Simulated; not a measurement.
What PBE and HSE06 cost for Mo17InS35

The system is a supercell of composition Mo17InS35 with a charge of −1 per cell. A run at the HSE06 level (53 atoms, 1×1×1 shifted k mesh) needed 2.2 min, on 8 threads of an Intel Xeon Platinum 8488C (Sapphire Rapids), building on an earlier run. Every run below took under five minutes.

Cell: 53 atoms, edges of 9.367, 9.367 and 12.083 Å, angles of 90°, 90° and 120°, 17.32 Å³ per atom. Single points with forces, run with an electronic-structure code. Settings: a 1×1×1 shifted k mesh; no spin polarisation. Each run used 8 threads of an Intel Xeon Platinum 8488C (Sapphire Rapids).

Method  Basis                         Gap (eV)  Largest force (eV/Å)  Wall time  Notes
PBE     PAW (an earlier set), 550 eV  0.34      0.021                 11 s
r²SCAN  PAW (an earlier set), 500 eV  0.41      0.251                 14 s
HSE06   PAW (an earlier set), 420 eV  –         0.620                 2.2 min    started from an earlier run; also populations and analysis of states

No ratio to PBE is drawn for r²SCAN or HSE06, since the runs differ in settings. At one k point in this cell, the results of HSE06 may be off.

The HSE06 run was launched with:
    dft run input.yaml --threads 8 --pin off --max-ram 18841MiB --backend cpu --events-out ev --progress --plain --runs-dir out

Each time is the wall time of a single run on a host shared with other jobs, which makes it rough. The times of the program are those of a development build of December 2026. Gaps lie between the cell's highest filled and lowest empty level on the k mesh. The 1×1×1 mesh is coarse, and a denser one would cost more. The results hold for the settings shown, and need not be converged.
